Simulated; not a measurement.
Cs3NaPb4: results and run times by method

The system is a crystal of composition Cs3NaPb4. A run at the PBE0 level (16 atoms, 4×4×2 k mesh) took 16 min, on 6 threads of an Intel Xeon Platinum 8488C (Sapphire Rapids).

Cell: 16 atoms, space group Cmcm, edges of 9.499, 9.499 and 11.169 Å, angles of 90°, 90° and 133.8°, 45.44 Å³ per atom. Single points with forces, stress, DOS, Bader charges, populations and fields on a grid, computed with an electronic-structure code. Settings: no spin polarisation. Each one ran with 6 threads of an Intel Xeon Platinum 8488C (Sapphire Rapids).

Method  Basis                         k mesh  Gap (eV)  Pressure (GPa)  Largest force (eV/Å)  Wall time  Notes
r²SCAN  PAW (an earlier set), 500 eV  4×4×4   0.80      0.0             0.003                 2.0 min    also bands on a path
PBE0    PAW (an earlier set), 420 eV  4×4×2   1.49      0.1             0.084                 16 min

No cost ratio is given, since the runs differ in settings.

Starting cell: 16 atoms, space group Cmcm, edges of 9.374, 9.374 and 11.074 Å, angles of 90°, 90° and 134.4°, 43.46 Å³ per atom. Relaxation of cell and atoms, computed with an electronic-structure code. Settings: plane waves to 500 eV with PAW (an earlier set); a 4×4×4 k mesh; no spin polarisation. r²SCAN took 3.5 min on 6 threads of an Intel Xeon Platinum 8488C (Sapphire Rapids). Result: relaxed volume 45.44 Å³/atom, gap 0.80 eV.

The PBE0 run was launched with:
    dft run input.yaml --threads 6 --pin off --max-ram 14336MiB --backend cpu --events-out ev --progress --plain --runs-dir out

Times are wall-clock times, each measured once on a shared host, where other jobs can slow it. The program was a development build of December 2026, and later builds may differ in speed. Gaps are read on the k mesh, which can miss the band edges. Results belong to these settings; their convergence is not shown here.
